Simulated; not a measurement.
# The cost of calculations on C2H4BClF2

C2H4BClF2 has 10 atoms, and is taken here as neutral and with spin multiplicity 1. A run at the r²SCAN-D4/def2-SVP level (108 basis functions) finished in 0.80 s, on 2 threads of an Intel Xeon 6975P-C (Granite Rapids). Every run below took under ten seconds.

Neighbour distances include: B–Cl 2.32 Å, B–F 1.33 Å, C–C 1.20 Å, Cl–H 1.32 Å. No bond of normal length joins C2H2 and BH2ClF2, which come within 1.90 Å. Single points, computed with an electronic-structure code. Hardware for each run: 2 threads of an Intel Xeon 6975P-C (Granite Rapids).

| Method | Basis | Energy (hartree) | HOMO–LUMO gap (eV) | Wall time | Notes |
| --- | --- | --- | --- | --- | --- |
| r²SCAN-D4 | def2-SVP (108 functions) | −762.81571 | 6.74 | 0.80 s | no search from other starts |
| HF | STO-3G (38 functions) | −752.11162 | – | 0.12 s |  |

No ratio is drawn from the two times, since the runs differ in settings.

The r²SCAN-D4/def2-SVP run was launched with `dft run input.yaml --threads 2 --pin off --max-ram 4350MiB --events-out events.jsonl --progress --plain --runs-dir runs`.

Each time is the wall time of a single run on a host shared with other jobs, which makes it rough. The times of the program are those of a development build of December 2026. Unless noted, its times include a search for a lower state from other starts. Results belong to these settings; their convergence is not shown here.
